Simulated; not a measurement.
# GaSi11O24: results and run times by method

The system is a supercell of composition GaSi11O24 with a charge of +1 per cell. A run at the HSE06 level (36 atoms, 1×1×1 shifted k mesh) needed 52 s, on 8 threads of an Arm Neoverse V2, building on an earlier run.

Cell: 36 atoms, edges of 7.454, 7.454 and 10.042 Å, angles of 70.3°, 70.3° and 71.4°, 13.36 Å³ per atom. Single points with forces, computed with an electronic-structure code. Settings: a 1×1×1 shifted k mesh; no spin polarisation. Each one ran with 8 threads of an Arm Neoverse V2.

| Method | Basis | Gap (eV) | Largest force (eV/Å) | Wall time | Notes |
| --- | --- | --- | --- | --- | --- |
| LDA | PAW (an earlier set), 420 eV | 0.08 | 0.418 | 2.9 s |  |
| PBE | PAW (an earlier set), 550 eV | 0.07 | 0.014 | 4.3 s |  |
| r²SCAN | PAW (an earlier set), 500 eV | 0.08 | 0.328 | 6.2 s |  |
| HSE06 | PAW (an earlier set), 420 eV | 0.47 | 0.423 | 52 s | started from an earlier run; also populations and analysis of states |

No ratio to PBE is drawn for r²SCAN or HSE06, since the runs differ in settings. The gap is 0.39 eV wider with HSE06 than with LDA. At one k point in this cell, the results of HSE06 may be off.

The HSE06 run was launched with `dft run input.yaml --threads 8 --pin off --max-ram 18841MiB --backend cpu --events-out ev --progress --plain --runs-dir out`.

Times are wall-clock times, each measured once on a shared host, where other jobs can slow it. The program was a development build of December 2026, and later builds may differ in speed. Gaps lie between the cell's highest filled and lowest empty level on the k mesh. The 1×1×1 mesh is coarse, and a denser one would cost more. The results hold for the settings shown, and need not be converged.
